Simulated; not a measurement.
# Timings for GeSi2H5OF: B97M-V and B2GP-PLYP

GeSi2H5OF has 10 atoms, and is taken here with a charge of −1 and with spin multiplicity 2. A run at the B2GP-PLYP/cc-pVDZ level (116 basis functions) finished in 22 s, on 4 threads of an Intel Xeon 6975P-C (Granite Rapids). Every run below took under a minute.

Neighbour distances include: Ge–Si 2.38 to 2.44 Å, Ge–O 1.78 Å, Si–Si 2.29 Å, Si–F 1.60 Å. Single point with forces, computed with an electronic-structure code. Settings: def2-SVPD (172 functions); unrestricted; no search from other starts. B97M-V took 4.7 s on 4 threads of an Intel Xeon 6975P-C (Granite Rapids). Result: energy −2832.93733 hartree.

Another geometry was used too. Neighbour distances include: Ge–Si 2.42 to 2.47 Å, Ge–O 1.71 Å, Si–Si 2.29 Å, Si–F 1.57 Å. The geometry need not be a minimum. Single point with forces, run with an electronic-structure code. Settings: cc-pVDZ (116 functions); unrestricted. B2GP-PLYP (21 frozen orbitals) took 22 s on 4 threads of an Intel Xeon 6975P-C (Granite Rapids). Result: energy −2832.92734 hartree.

The B2GP-PLYP/cc-pVDZ run was launched with `dft run in.yaml --threads 4 --pin off --events-out ev --progress --plain --max-ram 10444MiB`.

Each time is the wall time of a single run on a shared host, where other jobs can slow it. The program was a development build of December 2026, and later builds may differ in speed. Unless noted, its times include a search for a lower state from other starts. Results belong to these settings; their convergence is not shown here.
